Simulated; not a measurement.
# Timings for C2H5AlBrCl: LDA, CCSD(T) and more

C2H5AlBrCl (SMILES C[CH2][Al]([Cl])[Br]) has 10 atoms, and is taken here as neutral and with spin multiplicity 1. A run at the CCSD(T)/def2-TZVPP level (264 basis functions) needed 7.7 min, on 4 threads of an Arm Neoverse N1.

Neighbour distances include: Al–Br 2.25 Å, Al–Cl 2.09 Å, Al–C 1.94 Å, C–C 1.53 Å. Single points, computed with an electronic-structure code. Each one ran with 4 threads of an Arm Neoverse N1.

| Method | Basis | Energy (hartree) | Correlation energy (hartree) | HOMO–LUMO gap (eV) | Dipole (D) | Wall time | Notes |
| --- | --- | --- | --- | --- | --- | --- | --- |
| LDA | def2-TZVPP (264 functions) | −3349.35404 | – | 5.08 | – | 2.5 s |  |
| BLYP-D4 | def2-TZVPP (264 functions) | −3356.20163 | – | 5.23 | – | 4.4 s |  |
| B97M-V | def2-TZVPP (264 functions) | −3355.57420 | – | 5.77 | – | 20 s |  |
| r²SCAN-D4 | def2-TZVPP (264 functions) | −3356.09245 | – | 5.79 | 2.10 | 11 s | also forces |
| HSE06-D4 | def2-TZVPP (264 functions) | −3355.54152 | – | 6.46 | – | 8.5 s |  |
| LC-ωPBE | def2-TZVPP (264 functions) | −3355.59754 | – | 11.97 | – | 6.0 s |  |
| PBE0-D4 | def2-TZVPP (264 functions) | −3355.55618 | – | 7.23 | – | 8.0 s |  |
| B2PLYP | def2-TZVPP (264 functions) | −3355.50508 | – | – | – | 12 s | 21 frozen orbitals |
| MP2 | def2-QZVPP (493 functions) | −3354.01474 | −1.25159 | – | – | 51 s | 21 frozen orbitals |
| RPA@PBE | def2-TZVPP (264 functions) | −3354.06966 | −1.43591 | – | – | 11 s | 21 frozen orbitals |
| CCSD(T) | def2-TZVPP (264 functions) | −3353.65987 | −0.96928 | – | – | 7.7 min | 21 frozen orbitals |

With matching settings and hardware, B2PLYP/def2-TZVPP took about 4.8 times as long as LDA/def2-TZVPP, RPA@PBE/def2-TZVPP about 4.4 times and CCSD(T)/def2-TZVPP about 180 times. No ratio to LDA/def2-TZVPP is drawn for r²SCAN-D4/def2-TZVPP or MP2/def2-QZVPP, since the runs differ in settings.

The CCSD(T)/def2-TZVPP run was launched with `dft run in.yaml --threads 4 --pin off --events-out ev --progress --plain --max-ram 10444MiB`.

Each time is the wall time of a single run on a host shared with other jobs, which makes it rough. The times of the program are those of a development build of December 2026. Unless noted, its times include a search for a lower state from other starts. The results hold for the settings shown, and need not be converged.
